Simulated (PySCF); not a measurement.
# C6H12 at 5 levels of theory: results, times and hardware

C6H12 (SMILES C1CCCCC1) has 18 atoms, and is taken here as neutral and with spin multiplicity 3, which need not be its ground state. A run at the B3LYP/6-31G* level (108 basis functions) took 2.7 min in PySCF, on 1 thread of an Arm Neoverse V1. Every run below took under ten minutes.

Neighbour distances: C–C 1.52 to 1.53 Å, C–H 1.09 Å. Single points, run with PySCF 2.14.0. Settings: 6-31G* (108 functions); unrestricted. Hardware for each run: 1 thread of an Arm Neoverse V1.
- PBE: 3.9 min; energy −235.21213 hartree, dipole 0.18 D
- TPSS: 4.7 min; energy −235.58646 hartree, dipole 0.01 D
- r²SCAN: 9.4 min; energy −235.38042 hartree, dipole 0.01 D
- B3LYP: 2.7 min; energy −235.53238 hartree, dipole 0.01 D
- PBE0: 3.0 min; energy −235.23582 hartree, dipole 0.01 D

On like hardware and at like settings, r²SCAN took about 2.4 times as long as PBE, and PBE0 about 0.76 times. A ratio under one can come from fewer iterations or a quieter host.

The B3LYP run was launched with `OMP_NUM_THREADS=1 python job.py`.

Times are wall-clock times, each measured once on a shared host, where other jobs can slow it. Results belong to these settings; their convergence is not shown here.
